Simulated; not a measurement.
# Timings for Si2N2H8: LDA, CCSD(T) and more

Si2N2H8 (SMILES N[SiH2][SiH2]N) has 12 atoms, and is taken here as neutral and with spin multiplicity 1. A run at the CCSD(T)/def2-TZVPP level (258 basis functions) took 29 s, on 4 threads of an Intel Xeon 6975P-C (Granite Rapids). Every run below took under a minute.

Neighbour distances: Si–Si 2.35 Å, Si–N 1.73 Å, Si–H 1.49 to 1.50 Å, N–H 1.01 Å. Single points, run with an electronic-structure code. Each one ran with 4 threads of an Intel Xeon 6975P-C (Granite Rapids).

| Method | Basis | Energy (hartree) | Correlation energy (hartree) | HOMO–LUMO gap (eV) | Dipole (D) | Wall time | Notes |
| --- | --- | --- | --- | --- | --- | --- | --- |
| LDA | def2-TZVPP (258 functions) | −690.14085 | – | 4.64 | – | 0.70 s |  |
| BLYP-D4 | def2-TZVPP (258 functions) | −693.38047 | – | 4.76 | – | 1.1 s |  |
| B97M-V | def2-TZVPP (258 functions) | −693.25031 | – | 5.27 | – | 3.2 s |  |
| r²SCAN-D4 | def2-TZVPP (258 functions) | −693.30143 | – | 5.40 | 1.76 | 1.9 s | also forces |
| HSE06-D4 | def2-TZVPP (258 functions) | −693.02795 | – | 6.13 | – | 1.7 s |  |
| PBE0-D4 | def2-TZVPP (258 functions) | −693.04808 | – | 6.90 | – | 1.6 s |  |
| r²SCAN0-D4 | def2-TZVPP (258 functions) | −693.28168 | – | 7.32 | – | 2.2 s |  |
| B2PLYP | def2-TZVPP (258 functions) | −693.08318 | – | – | – | 2.6 s | 12 frozen orbitals |
| MP2 | def2-QZVPP (494 functions) | −692.30360 | −0.73553 | – | – | 11 s | 12 frozen orbitals |
| RPA@PBE | def2-TZVPP (258 functions) | −692.67938 | −1.18908 | – | – | 2.6 s | 12 frozen orbitals |
| CCSD(T) | def2-TZVPP (258 functions) | −692.30795 | −0.76394 | – | – | 29 s | 12 frozen orbitals |

With matching settings and hardware, B2PLYP/def2-TZVPP took about 2.5 times as long as BLYP-D4/def2-TZVPP, RPA@PBE/def2-TZVPP about 2.5 times and CCSD(T)/def2-TZVPP about 27 times. No ratio to BLYP-D4/def2-TZVPP is drawn for r²SCAN-D4/def2-TZVPP or MP2/def2-QZVPP, since the runs differ in settings.

The CCSD(T)/def2-TZVPP run was launched with `dft run in.yaml --threads 4 --pin off --events-out ev --progress --plain --max-ram 10444MiB`.

Times are wall-clock times, each measured once on a shared host, where other jobs can slow it. The times of the program are those of a development build of December 2026. Unless noted, its times include a search for a lower state from other starts. Results belong to these settings; their convergence is not shown here.
